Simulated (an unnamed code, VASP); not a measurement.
Timings for Ga9Al7N16: HSE06 and more

The system is an interface cell of composition Ga9Al7N16. A run at the HSE06 level (32 atoms, 4×4×1 k mesh) needed 25 s in the unnamed code, on one NVIDIA H100 GPU and 4 threads of an AMD EPYC 7R13 (Zen 3).

Cell: 32 atoms, edges of 3.181, 3.181 and 35.058 Å, angles of 90°. Single points with forces, populations and analysis of states, computed with the unnamed code. Settings: a 4×4×1 k mesh; no spin polarisation. Each one ran with one NVIDIA H100 GPU and 4 threads of an AMD EPYC 7R13 (Zen 3).

Method  Basis        Gap (eV)  Largest force (eV/Å)  Wall time  Notes
r²SCAN  PAW, 500 eV  2.47      0.077                 2.9 s
HSE06   PAW, 420 eV  3.32      0.052                 25 s       also fields on a grid

No cost ratio is given, since the runs differ in settings.

The cell is the same as above. Single point with forces and stress, run with VASP 6.6.1. Settings: plane waves to 520 eV with PAW (Al, Ga_d, N); a 6×6×1 k mesh; no spin polarisation. PBEsol result: gap 2.03 eV, largest force 0.011 eV/Å.

The HSE06 run was launched with:
    dft run in.yaml --threads 4 --pin off --max-ram 42750MiB --runs-dir r --events-out ev --progress --plain --backend cuda --devices 0, --max-vram 37GiB

Each time is the wall time of a single run on a host shared with other jobs, which makes it rough. Other jobs may have used the GPU too. The times of the unnamed code are those of a development build of December 2026. Gaps lie between the cell's highest filled and lowest empty level on the k mesh. The results hold for the settings shown, and need not be converged.
